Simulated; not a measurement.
# What r²SCAN and CCSD(T) cost for C6H9ClF

C6H9ClF (SMILES C[CH+]C(CC)=C(F)Cl) has 17 atoms, and is taken here with a charge of +1 and with spin multiplicity 1. A run at the CCSD(T)/def2-SVP level (161 basis functions) needed 65 s, on 4 threads of an Arm Neoverse V1.

Neighbour distances: C–Cl 1.67 Å, C–F 1.29 Å, C–C 1.39 to 1.54 Å, C–H 1.10 to 1.11 Å. Single points, computed with an electronic-structure code. Each one ran with 4 threads of an Arm Neoverse V1.

| Method | Basis | Energy (hartree) | Correlation energy (hartree) | Wall time | Notes |
| --- | --- | --- | --- | --- | --- |
| MP2 | def2-TZVPP (385 functions) | −792.64608 | −1.41392 | 16 s | 12 frozen orbitals |
| CCSD(T) | def2-SVP (161 functions) | −791.93320 | −1.24200 | 65 s | 12 frozen orbitals |

No cost ratio is given, since the runs differ in settings.

Another geometry was used too. Neighbour distances: C–Cl 1.66 Å, C–F 1.32 Å, C–C 1.39 to 1.53 Å, C–H 1.09 to 1.10 Å. Single point, computed with an electronic-structure code. Settings: def2-SVP (161 functions); no search from other starts. r²SCAN-D4 took 2.6 s on 4 threads of an Arm Neoverse V1. Result: energy −793.17916 hartree.

The CCSD(T)/def2-SVP run was launched with `dft run input.yaml --threads 4 --pin off --max-ram 7830MiB --events-out events.jsonl --progress --plain --runs-dir runs`.

Each time is the wall time of a single run on a host shared with other jobs, which makes it rough. The times of the program are those of a development build of December 2026. Unless noted, its times include a search for a lower state from other starts. Results belong to these settings; their convergence is not shown here.
